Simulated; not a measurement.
# Timings for Mg64O65: PBE, HSE06 and more

The system is a supercell of composition Mg64O65 with a charge of −1 per cell. A run at the HSE06 level (129 atoms, 1×1×1 k mesh) took 66 s, on one NVIDIA H100 GPU and 4 threads of an AMD EPYC 7R13 (Zen 3), building on an earlier run.

Cell: 129 atoms, edges of 12.033 Å, angles of 60°, 9.55 Å³ per atom. Single points with forces, run with an electronic-structure code. Settings: a 1×1×1 k mesh; spin-polarised; total moment held. Hardware for each run: one NVIDIA H100 GPU and 4 threads of an AMD EPYC 7R13 (Zen 3).

| Method | Basis | Gap (eV) | Largest force (eV/Å) | Net moment (μB) | Wall time | Notes |
| --- | --- | --- | --- | --- | --- | --- |
| PBE | PAW (an earlier set), 420 eV | 1.41 | 0.030 | 1.00 | 7.2 s | started from an earlier run |
| r²SCAN | PAW (an earlier set), 500 eV | 2.26 | 0.094 | 1.00 | 9.1 s |  |
| HSE06 | PAW (an earlier set), 420 eV | 3.72 | 0.299 | 1.00 | 66 s | started from an earlier run; also populations, field gradients and analysis of states |

No ratio to PBE is drawn for r²SCAN or HSE06, since the runs differ in settings. From PBE to HSE06 the gap goes from 1.41 to 3.72 eV.

Each time is the wall time of a single run on a shared host, where other jobs can slow it. Other jobs may have used the GPU too. The program was a development build of December 2026, and later builds may differ in speed. With spin, its times can include a search for a lower state. Gaps lie between the cell's highest filled and lowest empty level on the k mesh. Results belong to these settings; their convergence is not shown here.
